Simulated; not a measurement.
# Timings for ZnBSiH4F: LDA, CCSD(T) and more

ZnBSiH4F (SMILES [F][Zn][BH][SiH3]) has 8 atoms, and is taken here as neutral and with spin multiplicity 1. A run at the CCSD(T)/def2-TZVPP level (224 basis functions) needed 2.4 min, on 4 threads of an Arm Neoverse N1.

Neighbour distances include: Zn–F 1.76 Å, Zn–B 2.03 Å, B–Si 2.00 Å, Si–H 1.49 to 1.50 Å. Single points, computed with an electronic-structure code. Each one ran with 4 threads of an Arm Neoverse N1.

| Method | Basis | Energy (hartree) | Correlation energy (hartree) | HOMO–LUMO gap (eV) | Dipole (D) | Wall time | Notes |
| --- | --- | --- | --- | --- | --- | --- | --- |
| LDA | def2-TZVPP (224 functions) | −2191.02396 | – | 2.69 | – | 1.8 s |  |
| revPBE-D4 | def2-TZVPP (224 functions) | −2195.82717 | – | 2.82 | – | 3.0 s |  |
| B97M-V | def2-TZVPP (224 functions) | −2195.57867 | – | 3.24 | – | 13 s |  |
| r²SCAN-D4 | def2-TZVPP (224 functions) | −2195.93277 | – | 3.26 | 2.79 | 6.5 s | also forces |
| HSE06-D4 | def2-TZVPP (224 functions) | −2195.51403 | – | 3.99 | – | 5.5 s |  |
| LC-ωPBE | def2-TZVPP (224 functions) | −2195.63661 | – | 9.69 | – | 3.6 s |  |
| PBE0-D4 | def2-TZVPP (224 functions) | −2195.52895 | – | 4.77 | – | 4.1 s |  |
| PBE-QIDH | def2-TZVPP (224 functions) | −2195.17449 | – | – | – | 8.0 s | 16 frozen orbitals |
| MP2 | def2-QZVPP (404 functions) | −2194.35297 | −1.05995 | – | – | 24 s | 16 frozen orbitals |
| RPA@PBE | def2-TZVPP (224 functions) | −2194.61461 | −1.46299 | – | – | 7.0 s | 16 frozen orbitals |
| CCSD(T) | def2-TZVPP (224 functions) | −2194.23840 | −1.00294 | – | – | 2.4 min | 16 frozen orbitals |

At the same numerical settings on the same kind of machine, PBE-QIDH/def2-TZVPP took about 4.4 times as long as LDA/def2-TZVPP, RPA@PBE/def2-TZVPP about 3.9 times and CCSD(T)/def2-TZVPP about 79 times. No ratio to LDA/def2-TZVPP is drawn for r²SCAN-D4/def2-TZVPP or MP2/def2-QZVPP, since the runs differ in settings.

Times are wall-clock times, each measured once on a host shared with other jobs, which makes it rough. The times of the program are those of a development build of December 2026. Unless noted, its times include a search for a lower state from other starts. Results belong to these settings; their convergence is not shown here.
